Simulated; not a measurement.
# C4H11BSSi: results and run times by method

C4H11BSSi (SMILES BCCC(=C)S[SiH3]) has 18 atoms, and is taken here as neutral and with spin multiplicity 1. A run at the r²SCAN-D4/def2-SVP level (161 basis functions) took 2.7 s, on 4 threads of an Arm Neoverse V1. Every run below took under ten seconds.

Neighbour distances include: Si–S 2.14 Å, C–S 1.80 Å, C–C 1.32 to 1.54 Å, B–C 1.56 Å. Single points, run with an electronic-structure code. Each one ran with 4 threads of an Arm Neoverse V1.

| Method | Basis | Energy (hartree) | Wall time | Notes |
| --- | --- | --- | --- | --- |
| r²SCAN-D4 | def2-SVP (161 functions) | −871.01925 | 2.7 s | no search from other starts |
| HF | STO-3G (54 functions) | −859.15357 | 0.24 s |  |

No ratio is drawn from the two times, since the runs differ in settings.

The r²SCAN-D4/def2-SVP run was launched with `dft run input.yaml --threads 4 --pin off --max-ram 7830MiB --events-out events.jsonl --progress --plain --runs-dir runs`.

Times are wall-clock times, each measured once on a shared host, where other jobs can slow it. The program was a development build of December 2026, and later builds may differ in speed. Unless noted, its times include a search for a lower state from other starts. Results belong to these settings; their convergence is not shown here.
